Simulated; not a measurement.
# The cost of calculations on Sn3Sb

The system is a crystal of composition Sn3Sb. A run at the r²SCAN level (4 atoms, 10×10×10 k mesh) took 1.7 min, on 1 thread of an Arm Neoverse V1. Every run below took under five minutes.

Cell: 4 atoms, space group Pm-3m, edges of 4.746 Å, angles of 90°, 26.73 Å³ per atom. Single points with forces, stress, bands on a path, DOS, Bader charges and populations, computed with an electronic-structure code. Settings: a 10×10×10 k mesh; no spin polarisation. Hardware for each run: 1 thread of an Arm Neoverse V1.
- PBE-D3(BJ) (plane waves to 420 eV with PAW; also fields on a grid): 56 s; no gap, pressure 0.0 GPa
- PBEsol (plane waves to 420 eV with PAW): 54 s; no gap, pressure −0.4 GPa
- r²SCAN (plane waves to 500 eV with PAW; also fields on a grid): 1.7 min; no gap, pressure 1.5 GPa

No ratio to PBE-D3(BJ) is drawn for r²SCAN, since the runs differ in settings.

The r²SCAN run was launched with `dft run input.yaml --threads 1 --pin off --max-ram 2560MiB --backend cpu --events-out ev --progress --plain --runs-dir out`.

Times are wall-clock times, each measured once on a host shared with other jobs, which makes it rough. The program was a development build of December 2026, and later builds may differ in speed. Results belong to these settings; their convergence is not shown here.
